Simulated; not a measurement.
# The cost of calculations on Zn7O6

Zn7O6 has 13 atoms, and is taken here as neutral and with spin multiplicity 3, which need not be its ground state. A run at the r²SCAN-D4/def2-SVP level (301 basis functions) finished in 75 s, on 4 threads of an Arm Neoverse V1, building on an earlier run. Every run below took under five minutes.

Neighbour distances: Zn–Zn 2.98 to 3.00 Å, Zn–O 1.78 to 2.07 Å. Single points, run with an electronic-structure code. Settings: def2-SVP (301 functions); unrestricted; no search from other starts. Each one ran with 4 threads of an Arm Neoverse V1.
- PBE-D4: 28 s; energy −12902.75748 hartree
- r²SCAN-D4 (started from an earlier run): 75 s; energy −12904.81171 hartree

No cost ratio is given, since the runs differ in settings.

The r²SCAN-D4 run was launched with `dft run in.yaml --threads 4 --pin off --events-out ev --progress --plain --max-ram 6963MiB`.

Times are wall-clock times, each measured once on a host shared with other jobs, which makes it rough. The program was a development build of December 2026, and later builds may differ in speed. The results hold for the settings shown, and need not be converged.
